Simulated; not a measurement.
# Timings for CH7SSbSi: PBE, CCSD(T) and more

CH7SSbSi (SMILES SC[SiH2][SbH2]) has 11 atoms, and is taken here as neutral and with spin multiplicity 1. A run at the CCSD(T)/def2-TZVPP level (263 basis functions) needed 4.2 min, on 4 threads of an Arm Neoverse V1.

Neighbour distances include: Si–Sb 2.58 Å, C–S 1.81 Å, Si–C 1.88 Å, Sb–H 1.71 Å. Single points, computed with an electronic-structure code. Settings: core potential. Each one ran with 4 threads of an Arm Neoverse V1.

| Method | Basis | Energy (hartree) | Correlation energy (hartree) | HOMO–LUMO gap (eV) | Dipole (D) | Wall time | Notes |
| --- | --- | --- | --- | --- | --- | --- | --- |
| PBE-D4 | def2-TZVPP (263 functions) | −969.90802 | – | 4.38 | 0.91 | 3.1 s | also forces |
| r²SCAN-D4 | def2-TZVPP (263 functions) | −970.30395 | – | 4.83 | 0.94 | 6.5 s | also forces |
| B3LYP-D4 | def2-TZVPP (263 functions) | −970.43260 | – | 5.84 | 0.96 | 6.5 s | also forces |
| PBE0-D4 | def2-TZVPP (263 functions) | −969.99069 | – | 6.26 | – | 4.1 s |  |
| ωB97X-V | def2-TZVPP (263 functions) | −970.15228 | – | 10.35 | – | 11 s |  |
| B2PLYP | def2-TZVPP (263 functions) | −969.78442 | – | – | – | 7.5 s | 15 frozen orbitals |
| MP2 | def2-QZVPP (489 functions) | −968.83800 | −1.11503 | – | – | 27 s | 15 frozen orbitals |
| CCSD(T) | def2-TZVPP (263 functions) | −968.61926 | −0.92028 | – | – | 4.2 min | 15 frozen orbitals |

On like hardware and at like settings, r²SCAN-D4/def2-TZVPP took about 2.1 times as long as PBE-D4/def2-TZVPP, and B3LYP-D4/def2-TZVPP about 2.1 times. No ratio to PBE-D4/def2-TZVPP is drawn for the other higher levels, since the runs differ in settings.

The CCSD(T)/def2-TZVPP run was launched with `dft run in.yaml --threads 4 --pin off --events-out ev --progress --plain --max-ram 10444MiB`.

Each time is the wall time of a single run on a shared host, where other jobs can slow it. The times of the program are those of a development build of December 2026. Unless noted, its times include a search for a lower state from other starts. Results belong to these settings; their convergence is not shown here.
